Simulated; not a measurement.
# Cd12H30S12: results and run times by method

Cd12H30S12 has 54 atoms, and is taken here with a charge of +1 and with spin multiplicity 2. A run at the PBE0-D4/def2-TZVP level (1104 basis functions) needed 42 s, on one NVIDIA H100 GPU and 11 threads of an AMD EPYC 7R13 (Zen 3). Every run below took under five minutes.

Neighbour distances: Cd–Cd 3.22 to 3.23 Å, Cd–S 2.43 to 3.09 Å, Cd–H 1.67 to 1.72 Å, S–H 1.35 to 1.37 Å. Single points, run with an electronic-structure code. Settings: unrestricted; density fitting; core potential. Each run used one NVIDIA H100 GPU and 11 threads of an AMD EPYC 7R13 (Zen 3).

| Method | Basis | Energy (hartree) | Wall time | Notes |
| --- | --- | --- | --- | --- |
| PBE-D4 | def2-TZVP (1104 functions) | −6807.65915 | 17 s | no search from other starts; started from an earlier run |
| wPBEh | def2-SVP (738 functions) | −6805.90737 | 3.8 min | also forces |
| PBE0-D4 | def2-TZVP (1104 functions) | −6807.93294 | 42 s | no search from other starts |

No ratio to PBE-D4/def2-TZVP is drawn for PBE0-D4/def2-TZVP, since the runs differ in settings.

The PBE0-D4/def2-TZVP run was launched with `dft run in.yaml --threads 11 --pin off --events-out ev --progress --plain --max-ram 166912MiB --backend cuda --devices 0, --max-vram 75GiB`.

Times are wall-clock times, each measured once on a shared host, where other jobs can slow it. The times of the program are those of a development build of December 2026. Unless noted, its times include a search for a lower state from other starts. Results belong to these settings; their convergence is not shown here.
